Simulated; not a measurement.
# The cost of calculations on CH9NSi2

CH9NSi2 has 13 atoms, and is taken here as neutral and with spin multiplicity 3, which need not be its ground state. A run at the PBE0-D4/def2-TZVP level (190 basis functions) needed 5.5 s, on 4 threads of an Arm Neoverse V2. Every run below took under ten seconds.

Neighbour distances: Si–N 1.75 Å, C–N 1.47 Å, Si–H 1.49 to 1.50 Å, C–H 1.10 to 1.11 Å. Single points, computed with an electronic-structure code. Settings: def2-TZVP (190 functions); unrestricted; no search from other starts. Hardware for each run: 4 threads of an Arm Neoverse V2.

| Method | Energy (hartree) | Wall time | Notes |
| --- | --- | --- | --- |
| PBE-D4 | −676.71739 | 3.3 s | started from an earlier run |
| r²SCAN-D4 | −677.03038 | 8.0 s | started from an earlier run |
| PBE0-D4 | −676.77880 | 5.5 s |  |

No ratio to PBE-D4 is drawn for r²SCAN-D4 or PBE0-D4, because of different settings or a start from an earlier run.

The PBE0-D4 run was launched with `dft run in.yaml --threads 4 --pin off --events-out ev --progress --plain --max-ram 3916MiB`.

Each time is the wall time of a single run on a shared host, where other jobs can slow it. The times of the program are those of a development build of December 2026. The results hold for the settings shown, and need not be converged.
